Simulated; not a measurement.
# The cost of calculations on LiGaS2

The system is a crystal of composition LiGaS2. A run at the HSE06 level (4 atoms, 4×4×4 k mesh) needed 26 s, on 4 threads of an Intel Xeon Platinum 8488C (Sapphire Rapids). Every run below took under a minute.

Cell: 4 atoms, space group R3m, edges of 6.787 Å, angles of 32.4°, 19.95 Å³ per atom. Single points with forces and stress, run with an electronic-structure code. Settings: plane waves to 420 eV with PAW; no spin polarisation. Hardware for each run: 4 threads of an Intel Xeon Platinum 8488C (Sapphire Rapids).

| Method | k mesh | Gap (eV) | Pressure (GPa) | Largest force (eV/Å) | Wall time | Notes |
| --- | --- | --- | --- | --- | --- | --- |
| PBE | 6×6×6 | 0.77 | 1.8 | 0.302 | 2.5 s | also fields on a grid |
| HSE06 | 4×4×4 | 1.83 | 0.3 | 0.068 | 26 s |  |

No cost ratio is given, since the runs differ in settings.

The HSE06 run was launched with `dft run input.yaml --threads 4 --pin off --max-ram 3686MiB --backend cpu --events-out ev --progress --plain --runs-dir out`.

Times are wall-clock times, each measured once on a host shared with other jobs, which makes it rough. The times of the program are those of a development build of December 2026. Gaps are read on the k mesh, which can miss the band edges. Results belong to these settings; their convergence is not shown here.
